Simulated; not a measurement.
What PBE and CCSD(T) cost for C3H9NSi

C3H9NSi (SMILES CC([SiH3])C=N) has 14 atoms, and is taken here as neutral and with spin multiplicity 1. A run at the CCSD(T)/def2-TZVPP level (292 basis functions) needed 4.3 min, on 4 threads of an Arm Neoverse V1. Every run below took under five minutes.

Neighbour distances include: Si–C 1.90 Å, C–N 1.26 Å, C–C 1.49 to 1.53 Å, Si–H 1.49 Å. Single points, computed with an electronic-structure code. Each one ran with 4 threads of an Arm Neoverse V1.

Method     Basis                       Energy (hartree)  Correlation energy (hartree)  HOMO–LUMO gap (eV)  Dipole (D)  Wall time  Notes
PBE-D4     def2-TZVPP (292 functions)  −463.65274        –                             4.58                2.47        3.5 s      also forces
r²SCAN-D4  def2-TZVPP (292 functions)  −463.89862        –                             5.11                2.55        6.5 s      also forces
B3LYP-D4   def2-TZVPP (292 functions)  −464.07883        –                             6.66                2.55        6.0 s      also forces
PBE0-D4    def2-TZVPP (292 functions)  −463.70294        –                             7.13                –           3.6 s
ωB97X-V    def2-TZVPP (292 functions)  −463.93446        –                             11.84               –           9.5 s
B2PLYP     def2-TZVPP (292 functions)  −463.75109        –                             –                   –           7.0 s      9 frozen orbitals
MP2        def2-QZVPP (568 functions)  −463.19563        −0.89850                      –                   –           34 s       9 frozen orbitals
CCSD(T)    def2-TZVPP (292 functions)  −463.21498        −0.93496                      –                   –           4.3 min    9 frozen orbitals

With matching settings and hardware, r²SCAN-D4/def2-TZVPP took about 1.9 times as long as PBE-D4/def2-TZVPP, and B3LYP-D4/def2-TZVPP about 1.7 times. No ratio to PBE-D4/def2-TZVPP is drawn for the other higher levels, since the runs differ in settings.

The CCSD(T)/def2-TZVPP run was launched with:
    dft run in.yaml --threads 4 --pin off --events-out ev --progress --plain --max-ram 10444MiB

Each time is the wall time of a single run on a host shared with other jobs, which makes it rough. The times of the program are those of a development build of December 2026. Unless noted, its times include a search for a lower state from other starts. Results belong to these settings; their convergence is not shown here.
